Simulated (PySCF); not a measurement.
# The cost of calculations on C4H3NO2S

C4H3NO2S (SMILES O=[N+]([O-])c1cccs1) has 11 atoms, and is taken here as neutral and with spin multiplicity 1. An NMR calculation at the B97-2/pcSseg-1 level (158 basis functions) needed 13 s in PySCF, on 1 thread of an Arm Neoverse V2. Every run below took under a minute.

Neighbour distances include: C–S 1.71 to 1.72 Å, N–O 1.21 Å, C–N 1.44 Å, C–C 1.37 to 1.42 Å. NMR calculations, computed with PySCF 2.14.0 (with in-house routines). Settings: pcSseg-1 (158 functions); density fitting. Each run used 1 thread of an Arm Neoverse V2.

| Method | Mean C shielding (ppm) | Mean H shielding (ppm) | HOMO–LUMO gap (eV) | Wall time |
| --- | --- | --- | --- | --- |
| LDA | 35.1 | 23.49 | 3.36 | 17 s |
| KT2 | 51.9 | 23.99 | 3.42 | 20 s |
| B97-2 | 44.8 | 23.97 | 4.94 | 13 s |
| BHandHLYP | 39.0 | 23.91 | 7.07 | 13 s |
| mPW1PW91 | 41.4 | 23.86 | 5.23 | 14 s |

On like hardware and at like settings, mPW1PW91 took about 0.82 times as long as LDA. A ratio under one can come from fewer iterations or a quieter host.

Times are wall-clock times, each measured once on a host shared with other jobs, which makes it rough. The results hold for the settings shown, and need not be converged.
